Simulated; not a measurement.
The cost of calculations on C6H9NO

C6H9NO (SMILES CC1CC(C=O)=CN1) has 17 atoms, and is taken here as neutral and with spin multiplicity 1. A run at the CCSD(T)/def2-SVP level (157 basis functions) took 2.1 min, on 2 threads of an Arm Neoverse V1.

Neighbour distances include: C–O 1.22 Å, C–N 1.36 to 1.48 Å, C–C 1.36 to 1.56 Å, N–H 1.01 Å. Single points, computed with an electronic-structure code. Hardware for each run: 2 threads of an Arm Neoverse V1.

Method   Basis                       Energy (hartree)  Correlation energy (hartree)  Wall time  Notes
MP2      def2-TZVPP (374 functions)  −363.29349        −1.41834                      34 s       8 frozen orbitals
CCSD(T)  def2-SVP (157 functions)    −362.72898        −1.26125                      2.1 min    8 frozen orbitals

No ratio is drawn from the two times, since the runs differ in settings.

Another geometry was used too. Neighbour distances include: C–O 1.21 Å, C–N 1.35 to 1.46 Å, C–C 1.36 to 1.54 Å, N–H 1.01 Å. Single point, computed with an electronic-structure code. Settings: def2-SVP (157 functions); no search from other starts. r²SCAN-D4 took 4.5 s on 2 threads of an Arm Neoverse V1. Result: energy −363.54040 hartree, HOMO–LUMO gap 3.60 eV.

The CCSD(T)/def2-SVP run was launched with:
    dft run input.yaml --threads 2 --pin off --max-ram 5220MiB --events-out events.jsonl --progress --plain --runs-dir runs

Each time is the wall time of a single run on a host shared with other jobs, which makes it rough. The program was a development build of December 2026, and later builds may differ in speed. Unless noted, its times include a search for a lower state from other starts. Results belong to these settings; their convergence is not shown here.
